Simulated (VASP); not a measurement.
# What PBEsol and HSE06 cost for Zn4Ga7AlO16

The system is a periodic cell of composition Zn4Ga7AlO16. A run at the HSE06 level (56 atoms, 1×1×1 k mesh) took 5.6 min in VASP, on one NVIDIA H100 GPU and 1 MPI rank on an Intel Xeon Platinum 8481C (Sapphire Rapids).

Cell: 56 atoms, space group Cmm2, edges of 8.310 Å, angles of 90°, 10.25 Å³ per atom. Single points with forces and stress, run with VASP 6.6.1. Settings: plane waves to 520 eV with PAW (Al, Ga_d, O, Zn); no spin polarisation.

| Method | k mesh | Gap (eV) | Pressure (GPa) | Largest force (eV/Å) | Wall time | Hardware | Notes |
| --- | --- | --- | --- | --- | --- | --- | --- |
| PBEsol | 1×1×1 shifted | 3.83 | 0.7 | 0.064 | 24 min | 1 MPI rank, Intel Xeon Platinum 8488C (Sapphire Rapids) | symmetry off |
| HSE06 | 1×1×1 | 4.72 | −0.1 | 0.316 | 5.6 min | 1 × NVIDIA H100 + 1 MPI rank, Intel Xeon Platinum 8481C (Sapphire Rapids) | PRECFOCK = Fast |

No ratio is drawn from the two times, since the runs differ in hardware and settings. The time of HSE06 includes a first step with PBE, which took 67 s.

Each step of the HSE06 run was launched with `mpirun -np 1 vasp_gam > vasp.out`.

Times are wall-clock times, each measured once on a host shared with other jobs, which makes it rough. Gaps are read on the k mesh, which can miss the band edges. The 1×1×1 mesh is coarse, and a denser one would cost more. Results belong to these settings; their convergence is not shown here.
